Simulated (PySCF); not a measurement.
# Timings for C5H6F4: HCTH407 and PBE0

C5H6F4 (SMILES C=C(C)C(F)C(F)(F)F) has 15 atoms, and is taken here as neutral and with spin multiplicity 1. An NMR calculation at the PBE0/pcSseg-1 level (183 basis functions) finished in 33 s in PySCF, on 1 thread of an Intel Xeon Platinum 8259CL (Cascade Lake). Every run below took under a minute.

Neighbour distances: C–F 1.33 to 1.37 Å, C–C 1.32 to 1.54 Å, C–H 1.08 to 1.10 Å. NMR calculations, run with PySCF 2.14.0 (with in-house routines). Settings: pcSseg-1 (183 functions); density fitting. Each run used 1 thread of an Intel Xeon Platinum 8259CL (Cascade Lake).

| Method | Mean C shielding (ppm) | Mean H shielding (ppm) | HOMO–LUMO gap (eV) | Wall time | Notes |
| --- | --- | --- | --- | --- | --- |
| HCTH407 | 81.1 | 27.89 | 5.42 | 51 s |  |
| PBE0 | 82.5 | 27.88 | 7.58 | 33 s | also field gradients |

No ratio is drawn from the two times, since the runs differ in settings.

Times are wall-clock times, each measured once on a shared host, where other jobs can slow it. The results hold for the settings shown, and need not be converged.
